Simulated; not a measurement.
# Timings for Lu2C: PBE and r²SCAN

The system is a crystal of composition Lu2C. A relaxation of cell and atoms at the r²SCAN level (3 atoms, 15×15×15 k mesh) took 11 min, on 1 thread of an Arm Neoverse V1.

Starting cell: 3 atoms, space group R-3m, edges of 6.176 Å, angles of 32.9°, 20.58 Å³ per atom. Relaxations of cell and atoms, computed with an electronic-structure code. Settings: no spin polarisation.

| Method | Basis | k mesh | Relaxed volume (Å³/atom) | Gap (eV) | Wall time | Hardware |
| --- | --- | --- | --- | --- | --- | --- |
| PBE | PAW, 420 eV | 18×18×18 | 20.73 | none | 18 min | 1 thread, Intel Xeon at 2.5 GHz (Skylake/Cascade Lake) |
| r²SCAN | PAW, 500 eV | 15×15×15 | 20.56 | none | 11 min | 1 thread, Arm Neoverse V1 |

No ratio is drawn from the two times, since the runs differ in hardware and settings.

The r²SCAN run was launched with `dft run input.yaml --threads 1 --pin off --max-ram 2560MiB --backend cpu --events-out ev --progress --plain --runs-dir out`.

Each time is the wall time of a single run on a host shared with other jobs, which makes it rough. The times of the program are those of a development build of December 2026. The results hold for the settings shown, and need not be converged.
